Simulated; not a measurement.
# What PBE and HSE06 cost for LaGa63O96

The system is a supercell of composition LaGa63O96 with a charge of −1 per cell. A run at the HSE06 level (160 atoms, 1×1×1 k mesh) needed 1.9 min, on one NVIDIA H100 GPU and 4 threads of an AMD EPYC 7R13 (Zen 3), building on an earlier run. Every run below took under five minutes.

Cell: 160 atoms, edges of 12.456, 12.333 and 11.754 Å, angles of 90°, 103.7° and 90°, 10.96 Å³ per atom. Single points with forces, computed with an electronic-structure code. Settings: a 1×1×1 k mesh; spin-polarised; total moment held. Each run used one NVIDIA H100 GPU and 4 threads of an AMD EPYC 7R13 (Zen 3).

| Method | Basis | Gap (eV) | Largest force (eV/Å) | Net moment (μB) | Wall time | Notes |
| --- | --- | --- | --- | --- | --- | --- |
| PBE | PAW (an earlier set), 420 eV | 0.02 | 0.015 | 1.00 | 3.6 s | started from an earlier run |
| r²SCAN | PAW (an earlier set), 500 eV | 0.03 | 0.400 | 1.00 | 6.6 s |  |
| HSE06 | PAW (an earlier set), 420 eV | 0.17 | 0.331 | 1.00 | 1.9 min | started from an earlier run; also populations, field gradients and analysis of states |

No ratio to PBE is drawn for r²SCAN or HSE06, since the runs differ in settings. The gap is 0.15 eV wider with HSE06 than with PBE. At one k point in this cell, the results of HSE06 may be off.

Times are wall-clock times, each measured once on a shared host, where other jobs can slow it. Other jobs may have used the GPU too. The times of the program are those of a development build of December 2026. With spin, its times can include a search for a lower state. Gaps lie between the cell's highest filled and lowest empty level on the k mesh. Results belong to these settings; their convergence is not shown here.
